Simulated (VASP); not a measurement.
# How long does r²SCAN take for InGe?

The system is a crystal of composition InGe. A relaxation of cell and atoms at the r²SCAN level (2 atoms, 12×12×12 k mesh) finished in 12 min in VASP, with 1 MPI rank on an Intel Xeon.

Starting cell: 2 atoms, space group F-43m, edges of 4.329 Å, angles of 60°, 28.69 Å³ per atom. Relaxation of cell and atoms, computed with VASP 6.6.1. Settings: plane waves to 550 eV with PAW (Ge_d, In_d); a 12×12×12 k mesh; no spin polarisation. r²SCAN took 12 min with 1 MPI rank on an Intel Xeon. Result: relaxed volume 29.03 Å³/atom, no gap.

The time of r²SCAN includes a first relaxation with PBE, which took 2.5 min.

Starting cell: 2 atoms, space group F-43m, edges of 4.434 Å, angles of 60°, 30.81 Å³ per atom. Relaxation of cell and atoms, run with VASP 6.6.1. Settings: plane waves to 500 eV with PAW (Ge_d, In_d); a 7×7×7 k mesh; no spin polarisation. PBEsol took 70 s with 1 MPI rank on an Intel Xeon Platinum 8259CL (Cascade Lake). Result: relaxed volume 28.67 Å³/atom, no gap.

Each step of the r²SCAN run was launched with `mpirun -np 1 vasp_std > vasp.out`.

Each time is the wall time of a single run on a shared host, where other jobs can slow it. The results hold for the settings shown, and need not be converged.
